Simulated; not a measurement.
# Ca31S32 at 2 levels of theory: results, times and hardware

The system is a supercell of composition Ca31S32. A run at the HSE06 level (63 atoms, 1×1×1 shifted k mesh) needed 36 s, on one NVIDIA GB200 GPU and 8 threads of an Arm Neoverse V2. Every run below took under a minute.

Cell: 63 atoms, edges of 11.266 Å, angles of 90°, 22.70 Å³ per atom. Single point with forces, populations and analysis of states, computed with an electronic-structure code. Settings: plane waves to 420 eV with PAW; a 1×1×1 shifted k mesh; spin-polarised; symmetry off. HSE06 took 36 s on one NVIDIA GB200 GPU and 8 threads of an Arm Neoverse V2. Result: largest force 0.140 eV/Å.

At one k point in this cell, the results of HSE06 may be off.

Starting cell: 63 atoms, edges of 11.266 Å, angles of 90°, 22.70 Å³ per atom. Its atoms' positions may differ from those above. Relaxation of the atoms, run with an electronic-structure code. Further output: populations. Settings: plane waves to 420 eV with PAW; a 1×1×1 shifted k mesh; spin-polarised; symmetry off. PBEsol took 4.3 s on one NVIDIA GB200 GPU and 8 threads of an Arm Neoverse V2. Result: gap 0.13 eV, net moment 1.99 μB.

The HSE06 run was launched with `dft run in.yaml --threads 8 --pin off --max-ram 118750MiB --runs-dir r --events-out ev --progress --plain --backend cuda --devices 0, --max-vram 170GiB`.

Each time is the wall time of a single run on a host shared with other jobs, which makes it rough. Other jobs may have used the GPU too. The program was a development build of December 2026, and later builds may differ in speed. With spin, its times can include a search for a lower state. Gaps lie between the cell's highest filled and lowest empty level on the k mesh. The results hold for the settings shown, and need not be converged.
